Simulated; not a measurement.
# Timings for C3H8FSi: MP2 and CCSD(T)

C3H8FSi has 13 atoms, and is taken here with a charge of +1 and with spin multiplicity 1. A run at the CCSD(T)/def2-SVP level (114 basis functions) took 13 s, on 2 threads of an Arm Neoverse V1. Every run below took under a minute.

Neighbour distances include: Si–F 1.60 Å, Si–C 1.84 to 2.33 Å, C–C 1.36 Å, Si–H 1.48 Å. Single points, run with an electronic-structure code. Each run used 2 threads of an Arm Neoverse V1.
- MP2 (def2-TZVPP, 278 functions; 9 frozen orbitals): 7.8 s; energy −507.39731 hartree, correlation energy −0.86840 hartree
- CCSD(T) (def2-SVP, 114 functions; 9 frozen orbitals): 13 s; energy −506.92413 hartree, correlation energy −0.76903 hartree

No cost ratio is given, since the runs differ in settings.

The CCSD(T)/def2-SVP run was launched with `dft run input.yaml --threads 2 --pin off --max-ram 4350MiB --events-out events.jsonl --progress --plain --runs-dir runs`.

Times are wall-clock times, each measured once on a host shared with other jobs, which makes it rough. The program was a development build of December 2026, and later builds may differ in speed. Unless noted, its times include a search for a lower state from other starts. Results belong to these settings; their convergence is not shown here.
